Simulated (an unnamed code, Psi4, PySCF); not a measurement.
# How long does CCSD(T) take for C4H12Si?

C4H12Si (SMILES C[Si](C)(C)C) has 17 atoms, and is taken here as neutral and with spin multiplicity 1. A run at the CCSD(T)/def2-TZVPP level (334 basis functions) needed 11 s in the unnamed code, on one NVIDIA H100 GPU and 2 threads of an AMD EPYC 7R13 (Zen 3).

Neighbour distances: Si–C 1.88 Å, C–H 1.09 Å. Single points, run with the unnamed code. Each run used one NVIDIA H100 GPU and 2 threads of an AMD EPYC 7R13 (Zen 3).

| Method | Basis | Energy (hartree) | Correlation energy (hartree) | HOMO–LUMO gap (eV) | Wall time | Notes |
| --- | --- | --- | --- | --- | --- | --- |
| LDA | def2-TZVPP (334 functions) | −446.54928 | – | 7.07 | 9.0 s |  |
| revPBE-D4 | def2-TZVPP (334 functions) | −449.18444 | – | 7.16 | 7.0 s |  |
| B97M-V | def2-TZVPP (334 functions) | −449.19600 | – | 7.57 | 8.0 s |  |
| r²SCAN-D4 | def2-TZVPP (334 functions) | −449.13630 | – | 8.20 | 7.0 s | also forces |
| HSE06-D4 | def2-TZVPP (334 functions) | −448.92950 | – | 8.42 | 9.0 s |  |
| LC-ωPBE | def2-TZVPP (334 functions) | −449.08116 | – | 13.98 | 8.5 s |  |
| PBE0-D4 | def2-TZVPP (334 functions) | −448.94776 | – | 9.19 | 7.0 s |  |
| B2PLYP | def2-TZVPP (334 functions) | −448.97897 | – | – | 5.5 s | 9 frozen orbitals |
| MP2 | def2-QZVPP (658 functions) | −448.42766 | −0.90144 | – | 12 s | 9 frozen orbitals |
| RPA@PBE | def2-TZVPP (334 functions) | −448.93186 | −1.47235 | – | 12 s | 9 frozen orbitals |
| CCSD(T) | def2-TZVPP (334 functions) | −448.45814 | −0.94866 | – | 11 s | 9 frozen orbitals |

No ratio to LDA/def2-TZVPP is drawn for the higher levels, because of different settings or a GPU on a shared host.

Another geometry was used too. Neighbour distances: Si–C 1.91 Å, C–H 1.09 Å. NMR calculations, run with PySCF 2.14.0 (with in-house routines). Settings: cc-pVTZ (322 functions); density fitting. Hardware for each run: 1 thread of an Intel Xeon at 2.3 GHz.

| Method | Mean C shielding (ppm) | Mean H shielding (ppm) | HOMO–LUMO gap (eV) |
| --- | --- | --- | --- |
| revPBE | 186.3 | 31.81 | 7.21 |
| HSE06 | 189.2 | 31.75 | 8.44 |

Neighbour distances: Si–C 1.88 Å, C–H 1.09 Å. Single points, run with Psi4 1.11. Settings: def2-SVP (134 functions); density fitting.

| Method | Energy (hartree) | HOMO–LUMO gap (eV) | Hardware |
| --- | --- | --- | --- |
| PBE-D3(BJ) | −448.59476 | 7.61 | 1 thread, AMD EPYC 7R43 (Zen 3) |
| B3LYP-D3(BJ) | −449.02551 | 9.19 | 1 thread, AMD EPYC 9R45 (Zen 5) |

The CCSD(T)/def2-TZVPP run was launched with `dft run in.yaml --threads 2 --pin off --events-out ev --progress --plain --max-ram 32768MiB --backend cuda --devices 0, --max-vram 18GiB`.

Each time is the wall time of a single run on a shared host, where other jobs can slow it. Other jobs may have used the GPU too. The times of the unnamed code are those of a development build of December 2026. Unless noted, its times include a search for a lower state from other starts. Results belong to these settings; their convergence is not shown here.
